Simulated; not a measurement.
# How long does RPA@PBE take for Ga2Sb?

Ga2Sb has 3 atoms, and is taken here with a charge of +1 and with spin multiplicity 3, which need not be its ground state. A run at the RPA@PBE/def2-TZVP level (146 basis functions) took 3.0 s, on 4 threads of an Arm Neoverse V2, building on an earlier run. Every run below took under ten seconds.

Neighbour distances: Ga–Sb 2.94 Å. Single points, computed with an electronic-structure code. Settings: unrestricted; no search from other starts. Each run used 4 threads of an Arm Neoverse V2.

| Method | Basis | Energy (hartree) | Correlation energy (hartree) | Wall time | Notes |
| --- | --- | --- | --- | --- | --- |
| PBE-D4 | def2-TZVP (146 functions) | −4089.15978 | – | 1.6 s | core potential; started from an earlier run |
| revPBE-D4 | def2-TZVP (146 functions) | −4089.52128 | – | 1.7 s | core potential; started from an earlier run |
| r²SCAN-D4 | def2-TZVP (146 functions) | −4089.79669 | – | 4.4 s | core potential; started from an earlier run |
| HF | STO-3G (63 functions) | −10053.18808 | – | 9.5 s |  |
| BHLYP-D4 | def2-TZVP (146 functions) | −4089.63733 | – | 3.0 s | core potential; started from an earlier run |
| LC-ωPBE | def2-TZVP (146 functions) | −4089.22192 | – | 2.7 s | core potential; started from an earlier run |
| PBE0-D4 | def2-TZVP (146 functions) | −4089.23940 | – | 3.1 s | core potential; started from an earlier run |
| B2PLYP | def2-TZVP (146 functions) | −4088.79915 | – | 3.7 s | 22 frozen orbitals; core potential; started from an earlier run |
| MP2 | def2-TZVP (146 functions) | −4086.26343 | −0.66984 | 2.4 s | 22 frozen orbitals; core potential; started from an earlier run |
| RPA@PBE | def2-TZVP (146 functions) | −4086.51779 | −0.98689 | 3.0 s | 22 frozen orbitals; core potential; started from an earlier run |

No ratio to PBE-D4/def2-TZVP is drawn for the higher levels, because of a start from an earlier run. ⟨S²⟩ of the unrestricted determinant reaches 3.97, against 2.00 for a pure spin state.

The RPA@PBE/def2-TZVP run was launched with `dft run in.yaml --threads 4 --pin off --events-out ev --progress --plain --max-ram 3916MiB`.

Each time is the wall time of a single run on a shared host, where other jobs can slow it. The times of the program are those of a development build of December 2026. The results hold for the settings shown, and need not be converged.
